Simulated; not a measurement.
# CH7BGeO at 8 levels of theory: results, times and hardware

CH7BGeO (SMILES B[O][GeH2][CH3]) has 11 atoms, and is taken here as neutral and with spin multiplicity 1. A run at the CCSD(T)/def2-TZVPP level (239 basis functions) took 2.9 min, on 4 threads of an Arm Neoverse V1. Every run below took under five minutes.

Neighbour distances include: Ge–O 1.80 Å, Ge–C 1.94 Å, B–O 1.34 Å, Ge–H 1.54 Å. Single points, computed with an electronic-structure code. Each run used 4 threads of an Arm Neoverse V1.

| Method | Basis | Energy (hartree) | Correlation energy (hartree) | HOMO–LUMO gap (eV) | Dipole (D) | Wall time | Notes |
| --- | --- | --- | --- | --- | --- | --- | --- |
| PBE-D4 | def2-TZVPP (239 functions) | −2219.00056 | – | 5.27 | 2.42 | 2.5 s | also forces |
| r²SCAN-D4 | def2-TZVPP (239 functions) | −2219.41365 | – | 5.98 | 2.41 | 4.9 s | also forces |
| PBE0-D4 | def2-TZVPP (239 functions) | −2219.07425 | – | 7.70 | – | 3.1 s |  |
| ωB97M-V | def2-TZVPP (239 functions) | −2219.31605 | – | 11.85 | 2.44 | 12 s | also forces |
| ωB97X-V | def2-TZVPP (239 functions) | −2219.27347 | – | 12.28 | – | 8.0 s |  |
| B2PLYP | def2-TZVPP (239 functions) | −2219.02060 | – | – | – | 5.5 s | 12 frozen orbitals |
| MP2 | def2-QZVPP (470 functions) | −2218.10737 | −1.07984 | – | – | 25 s | 12 frozen orbitals |
| CCSD(T) | def2-TZVPP (239 functions) | −2217.82233 | −0.84416 | – | – | 2.9 min | 12 frozen orbitals |

On like hardware and at like settings, r²SCAN-D4/def2-TZVPP took about 2.0 times as long as PBE-D4/def2-TZVPP, and ωB97M-V/def2-TZVPP about 4.8 times. No ratio to PBE-D4/def2-TZVPP is drawn for the other higher levels, since the runs differ in settings.

The CCSD(T)/def2-TZVPP run was launched with `dft run in.yaml --threads 4 --pin off --events-out ev --progress --plain --max-ram 10444MiB`.

Times are wall-clock times, each measured once on a shared host, where other jobs can slow it. The times of the program are those of a development build of December 2026. Unless noted, its times include a search for a lower state from other starts. Results belong to these settings; their convergence is not shown here.
